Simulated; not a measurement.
# Timings for SnBi: PBE, r²SCAN and more

The system is a crystal of composition SnBi. A run at the r²SCAN level (2 atoms, 14×14×14 k mesh) took 3.2 min, on 1 thread of an Arm Neoverse V2. Every run below took under ten minutes.

Cell: 2 atoms, space group I-4m2, edges of 4.675 Å, angles of 97.2°, 97.2° and 138.6°, 31.60 Å³ per atom. Single points with forces and stress, run with an electronic-structure code. Settings: no spin polarisation.
- PBE (plane waves to 420 eV with PAW; 16×16×16 mesh; also fields on a grid): 34 s on 1 thread of an Intel Xeon Platinum 8488C (Sapphire Rapids); no gap, pressure 0.0 GPa
- PBEsol (plane waves to 420 eV with PAW; 14×14×14 mesh; also bands on a path, DOS, Bader charges, populations and fields on a grid): 1.7 min on 1 thread of an Arm Neoverse V2; no gap, pressure −2.5 GPa
- r²SCAN (plane waves to 500 eV with PAW; 14×14×14 mesh; also bands on a path, DOS, Bader charges and populations): 3.2 min on 1 thread of an Arm Neoverse V2; no gap, pressure −1.1 GPa

No ratio to PBE is drawn for r²SCAN, since the runs differ in hardware and settings.

Starting cell: 2 atoms, space group I-4m2, edges of 4.679 Å, angles of 97.2°, 97.2° and 138.6°, 31.67 Å³ per atom. Relaxation of cell and atoms, computed with an electronic-structure code. Settings: plane waves to 500 eV with PAW; a 14×14×14 k mesh; no spin polarisation. r²SCAN took 5.7 min on 1 thread of an Intel Xeon Platinum 8488C (Sapphire Rapids). Result: relaxed volume 30.95 Å³/atom, no gap.

The r²SCAN (single point) run was launched with `dft run input.yaml --threads 1 --pin off --max-ram 2560MiB --backend cpu --events-out ev --progress --plain --runs-dir out`.

Each time is the wall time of a single run on a host shared with other jobs, which makes it rough. The times of the program are those of a development build of December 2026. Results belong to these settings; their convergence is not shown here.
